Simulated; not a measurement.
# Al16CHO23: results and run times by method

The system is a supercell of composition Al16CHO23 with a charge of −1 per cell. A run at the HSE06 level (41 atoms, 1×1×1 shifted k mesh) took 18 s, on 8 threads of an Arm Neoverse V2, building on an earlier run.

Cell: 41 atoms, edges of 5.181, 10.361 and 10.361 Å, angles of 55.3°, 8.54 Å³ per atom. Single points with forces, run with an electronic-structure code. Settings: a 1×1×1 shifted k mesh; no spin polarisation. Hardware for each run: 8 threads of an Arm Neoverse V2.

| Method | Basis | Gap (eV) | Largest force (eV/Å) | Wall time | Notes |
| --- | --- | --- | --- | --- | --- |
| LDA | PAW (an earlier set), 420 eV | 4.73 | 0.203 | 2.1 s |  |
| PBE | PAW (an earlier set), 550 eV | 4.84 | 0.013 | 2.7 s |  |
| r²SCAN | PAW (an earlier set), 500 eV | 5.53 | 0.336 | 3.6 s |  |
| HSE06 | PAW (an earlier set), 420 eV | 6.43 | 0.236 | 18 s | started from an earlier run; also populations and analysis of states |

No ratio to PBE is drawn for r²SCAN or HSE06, since the runs differ in settings. From LDA to HSE06 the gap goes from 4.73 to 6.43 eV.

The HSE06 run was launched with `dft run input.yaml --threads 8 --pin off --max-ram 19783MiB --backend cpu --events-out ev --progress --plain --runs-dir out`.

Each time is the wall time of a single run on a host shared with other jobs, which makes it rough. The program was a development build of December 2026, and later builds may differ in speed. Gaps lie between the cell's highest filled and lowest empty level on the k mesh. The 1×1×1 mesh is coarse, and a denser one would cost more. The results hold for the settings shown, and need not be converged.
